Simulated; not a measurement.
# Timings for GeSi2H6: HF and r²SCAN

GeSi2H6 (SMILES [SiH][GeH2][SiH3]) has 9 atoms, and is taken here as neutral and with spin multiplicity 3, which need not be its ground state. A run at the r²SCAN-D4/def2-SVP level (98 basis functions) finished in 2.4 s, on 2 threads of an Intel Xeon at 2.7 GHz.

Neighbour distances: Ge–Si 2.34 to 2.36 Å, Ge–H 1.54 Å, Si–H 1.46 to 1.48 Å. Single points, run with an electronic-structure code. Settings: unrestricted. Each one ran with 2 threads of an Intel Xeon at 2.7 GHz.

| Method | Basis | Energy (hartree) | Wall time | Notes |
| --- | --- | --- | --- | --- |
| r²SCAN-D4 | def2-SVP (98 functions) | −2658.99624 | 2.4 s | no search from other starts |
| HF | STO-3G (42 functions) | −2626.39544 | 0.38 s |  |

No ratio is drawn from the two times, since the runs differ in settings.

The r²SCAN-D4/def2-SVP run was launched with `dft run input.yaml --threads 2 --pin off --max-ram 4350MiB --events-out events.jsonl --progress --plain --runs-dir runs`.

Times are wall-clock times, each measured once on a host shared with other jobs, which makes it rough. The program was a development build of December 2026, and later builds may differ in speed. Unless noted, its times include a search for a lower state from other starts. The results hold for the settings shown, and need not be converged.
